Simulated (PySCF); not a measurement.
What KT3 and PBE0 cost for C7H11OP

C7H11OP (SMILES CCCPc1ccco1) has 20 atoms, and is taken here as neutral and with spin multiplicity 1. An NMR calculation at the PBE0/pcSseg-1 level (215 basis functions) took 36 s in PySCF, on 1 thread of an Arm Neoverse V2.

Neighbour distances include: C–P 1.82 to 1.87 Å, C–O 1.35 to 1.36 Å, C–C 1.36 to 1.53 Å, P–H 1.43 Å. NMR calculations, run with PySCF 2.14.0 (with in-house routines). Settings: pcSseg-1 (215 functions); density fitting. Each one ran with 1 thread of an Arm Neoverse V2.

Method  Mean C shielding (ppm)  Mean H shielding (ppm)  HOMO–LUMO gap (eV)  Wall time  Notes
KT3     99.7                    28.17                   4.33                44 s
PBE0    95.9                    28.00                   6.23                36 s       continuum solvent, chloroform; also field gradients

No ratio is drawn from the two times, since the runs differ in settings.

Times are wall-clock times, each measured once on a host shared with other jobs, which makes it rough. The results hold for the settings shown, and need not be converged.
